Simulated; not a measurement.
EuF2: results and run times by method

The system is a periodic cell of composition EuF2. A run at the r²SCAN level (24 atoms, 3×3×3 k mesh) finished in 25 s, on 8 threads of an Intel Xeon Platinum 8488C (Sapphire Rapids). Every run below took under a minute.

Starting cell: 24 atoms, space group P1, edges of 8.187 Å, angles of 60°, 16.17 Å³ per atom. Relaxation of the atoms, computed with an electronic-structure code. Further output: populations. Settings: plane waves to 420 eV with PAW; a 2×2×2 k mesh; spin-polarised. PBEsol+U (U = 4 eV on Eu) took 32 s on 8 threads of an Intel Xeon 6975P-C (Granite Rapids). Result: gap 1.36 eV, net moment 56.00 μB.

Another cell: 24 atoms, space group Fm-3m, edges of 8.212 Å, angles of 60°, 16.32 Å³ per atom. Single point with forces, stress, populations and fields on a grid, run with an electronic-structure code. Settings: plane waves to 500 eV with PAW; a 3×3×3 k mesh; spin-polarised. r²SCAN took 25 s on 8 threads of an Intel Xeon Platinum 8488C (Sapphire Rapids). Result: gap 0.06 eV, pressure 0.0 GPa, net moment 56.00 μB.

The r²SCAN run was launched with:
    dft run input.yaml --threads 8 --pin off --max-ram 14336MiB --backend cpu --events-out ev --progress --plain --runs-dir out

Times are wall-clock times, each measured once on a shared host, where other jobs can slow it. The program was a development build of December 2026, and later builds may differ in speed. Gaps are read on the k mesh, which can miss the band edges. Some runs may not have reached the lowest state. Results belong to these settings; their convergence is not shown here.
